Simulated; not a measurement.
# The cost of calculations on C14H12

C14H12 has 26 atoms, and is taken here with a charge of +1 and with spin multiplicity 2. A run at the PBE0/cc-pVTZ-DK level (588 basis functions) finished in 4.8 s, on one NVIDIA H100 GPU and 4 threads of an AMD EPYC 7R13 (Zen 3).

Neighbour distances: C–C 1.34 to 1.47 Å, C–H 1.08 to 1.09 Å. Single point, computed with an electronic-structure code. Settings: cc-pVTZ-DK (588 functions); restricted open-shell. PBE0 took 4.8 s on one NVIDIA H100 GPU and 4 threads of an AMD EPYC 7R13 (Zen 3). Result: energy −540.14965 hartree.

Another geometry was used too. Neighbour distances: C–C 1.34 to 1.46 Å, C–H 1.08 to 1.09 Å. Single point with forces, run with an electronic-structure code. Settings: 6-31++G** (324 functions); unrestricted. LDA took 7.5 s on one NVIDIA H100 GPU and 4 threads of an AMD EPYC 7R13 (Zen 3). Result: energy −535.46645 hartree.

The PBE0/cc-pVTZ-DK run was launched with `dft run in.yaml --threads 4 --pin off --events-out ev --progress --plain --max-ram 46080MiB --backend cuda --devices 0, --max-vram 37GiB`.

Each time is the wall time of a single run on a host shared with other jobs, which makes it rough. Other jobs may have used the GPU too. The times of the program are those of a development build of December 2026. Unless noted, its times include a search for a lower state from other starts. Results belong to these settings; their convergence is not shown here.
